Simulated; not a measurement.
Timings for C3H5N: LDA, CCSD(T) and more

C3H5N (SMILES CC1=CN1) has 9 atoms, and is taken here as neutral and with spin multiplicity 1. A run at the CCSD(T)/def2-TZVPP level (194 basis functions) needed 1.7 min, on 2 threads of an Intel Xeon at 2.5 GHz.

Neighbour distances: C–N 1.50 to 1.51 Å, C–C 1.27 to 1.46 Å, N–H 1.02 Å, C–H 1.07 to 1.09 Å. Single points, computed with an electronic-structure code. Hardware for each run: 2 threads of an Intel Xeon at 2.5 GHz.

Method     Basis                       Energy (hartree)  Correlation energy (hartree)  HOMO–LUMO gap (eV)  Dipole (D)  Wall time  Notes
LDA        def2-TZVPP (194 functions)  −170.47570        –                             3.56                –           5.6 s
revPBE-D4  def2-TZVPP (194 functions)  −171.99402        –                             3.72                –           8.0 s
B97M-V     def2-TZVPP (194 functions)  −172.01328        –                             4.31                –           20 s
r²SCAN-D4  def2-TZVPP (194 functions)  −171.91504        –                             4.13                2.19        14 s       also forces
BHLYP-D4   def2-TZVPP (194 functions)  −171.91076        –                             8.29                –           10 s
HSE06-D4   def2-TZVPP (194 functions)  −171.80529        –                             5.22                –           11 s
PBE0-D4    def2-TZVPP (194 functions)  −171.81541        –                             6.01                –           11 s
B2PLYP     def2-TZVPP (194 functions)  −171.86641        –                             –                   –           19 s       4 frozen orbitals
MP2        def2-QZVPP (378 functions)  −171.64566        −0.74300                      –                   –           48 s       4 frozen orbitals
RPA@PBE    def2-TZVPP (194 functions)  −171.98023        −1.12209                      –                   –           10 s       4 frozen orbitals
CCSD(T)    def2-TZVPP (194 functions)  −171.65053        −0.75589                      –                   –           1.7 min    4 frozen orbitals

At the same numerical settings on the same kind of machine, B2PLYP/def2-TZVPP took about as long as B97M-V/def2-TZVPP, RPA@PBE/def2-TZVPP about 0.51 times as long and CCSD(T)/def2-TZVPP about 5.1 times as long. A ratio under one can come from fewer iterations or a quieter host. No ratio to B97M-V/def2-TZVPP is drawn for the other higher levels, because of different settings or possibly different loads on the hosts.

The CCSD(T)/def2-TZVPP run was launched with:
    dft run in.yaml --threads 2 --pin off --events-out ev --progress --plain --max-ram 4352MiB

Times are wall-clock times, each measured once on a host shared with other jobs, which makes it rough. The times of the program are those of a development build of December 2026. Unless noted, its times include a search for a lower state from other starts. The results hold for the settings shown, and need not be converged.
